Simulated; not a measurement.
# The cost of calculations on Al4H7

Al4H7 has 11 atoms, and is taken here with a charge of −1 and with spin multiplicity 1. A run at the RPA@PBE/def2-TZVPD level (235 basis functions) needed 9.5 s, on 4 threads of an Arm Neoverse N1, building on an earlier run.

Neighbour distances: Al–Al 2.47 to 2.64 Å, Al–H 1.62 to 1.89 Å. Single points, computed with an electronic-structure code. Settings: def2-TZVPD (235 functions); no search from other starts; started from an earlier run. Each one ran with 4 threads of an Arm Neoverse N1.

| Method | Energy (hartree) | Correlation energy (hartree) | HOMO–LUMO gap (eV) | Wall time | Notes |
| --- | --- | --- | --- | --- | --- |
| BLYP-D4 | −973.96345 | – | 1.57 | 6.0 s |  |
| PBE-D4 | −973.40292 | – | 1.56 | 4.8 s |  |
| r²SCAN-D4 | −973.83761 | – | 1.71 | 9.5 s |  |
| HF | −971.71896 | – | 6.47 | 3.4 s |  |
| B3LYP-D4 | −974.06346 | – | 2.54 | 7.5 s |  |
| CAM-B3LYP-D4 | −973.95614 | – | 4.59 | 8.5 s |  |
| PBE0-D4 | −973.49304 | – | 2.78 | 6.5 s |  |
| RPA@PBE | −972.41796 | −0.76566 | – | 9.5 s | 20 frozen orbitals |

No ratio to PBE-D4 is drawn for the higher levels, because of a start from an earlier run.

The RPA@PBE run was launched with `dft run in.yaml --threads 4 --pin off --events-out ev --progress --plain --max-ram 3916MiB`.

Each time is the wall time of a single run on a shared host, where other jobs can slow it. The program was a development build of December 2026, and later builds may differ in speed. Results belong to these settings; their convergence is not shown here.
